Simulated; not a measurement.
What PBE and CCSD(T) cost for CHF3O3S

CHF3O3S has 9 atoms, and is taken here with a charge of −1 and with spin multiplicity 2. A run at the CCSD(T)/def2-SVP level (121 basis functions) finished in 53 s, on 8 threads of an Arm Neoverse V2. Every run below took under a minute.

Neighbour distances: S–O 1.49 to 1.84 Å, C–S 2.13 Å, C–F 1.35 to 1.36 Å, O–H 0.97 Å. Single points, computed with an electronic-structure code. Settings: def2-SVP (121 functions); unrestricted. Each one ran with 8 threads of an Arm Neoverse V2.

Method   Energy (hartree)  Correlation energy (hartree)  Wall time  Notes
BLYP     −961.41342        –                             1.3 s
PBE      −960.77504        –                             1.3 s
r²SCAN   −961.20998        –                             3.3 s
HF       −958.17799        –                             0.95 s
B3LYP    −961.48023        –                             1.7 s
PBE0-D4  −960.78685        –                             1.8 s
ωB97M-V  −961.30406        –                             6.9 s
B2PLYP   −960.87604        –                             2.4 s      12 frozen orbitals
MP2      −959.56031        −1.38231                      1.1 s      12 frozen orbitals
RPA@PBE  −960.11879        −2.04278                      2.8 s      12 frozen orbitals
CCSD(T)  −959.61746        −1.43946                      53 s       12 frozen orbitals

No ratio to PBE is drawn for the higher levels, because of different settings or searches for a lower state. MP2 gives 96 % of the correlation energy of CCSD(T).

The CCSD(T) run was launched with:
    dft run in.yaml --threads 8 --pin off --max-ram 17400MiB --events-out events.jsonl --progress --plain --runs-dir runs

Times are wall-clock times, each measured once on a shared host, where other jobs can slow it. The times of the program are those of a development build of December 2026. Unless noted, its times include a search for a lower state from other starts. The results hold for the settings shown, and need not be converged.
